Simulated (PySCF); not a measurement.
# C4H5BrO2: results and run times by method

C4H5BrO2 (SMILES C=C(Br)C(=O)OC) has 12 atoms, and is taken here as neutral and with spin multiplicity 1. A run at the B3LYP/def2-SVP level (141 basis functions) finished in 7.5 s in PySCF, on 1 thread of an Arm Neoverse V2. Every run below took under a minute.

Neighbour distances: C–Br 1.89 Å, C–O 1.20 to 1.42 Å, C–C 1.33 to 1.49 Å, C–H 1.08 to 1.09 Å. Single points, run with PySCF 2.14.0 (with in-house routines). Settings: density fitting. Each run used 1 thread of an Arm Neoverse V2.
- PBE (pcseg-1, 136 functions): 14 s; energy −2878.93446 hartree, HOMO–LUMO gap 3.85 eV, dipole 0.82 D
- B3LYP (def2-SVP, 141 functions; continuum solvent, cyclohexane): 7.5 s; energy −2879.50777 hartree, HOMO–LUMO gap 5.55 eV, dipole 0.65 D

No ratio is drawn from the two times, since the runs differ in settings.

Times are wall-clock times, each measured once on a shared host, where other jobs can slow it. The results hold for the settings shown, and need not be converged.
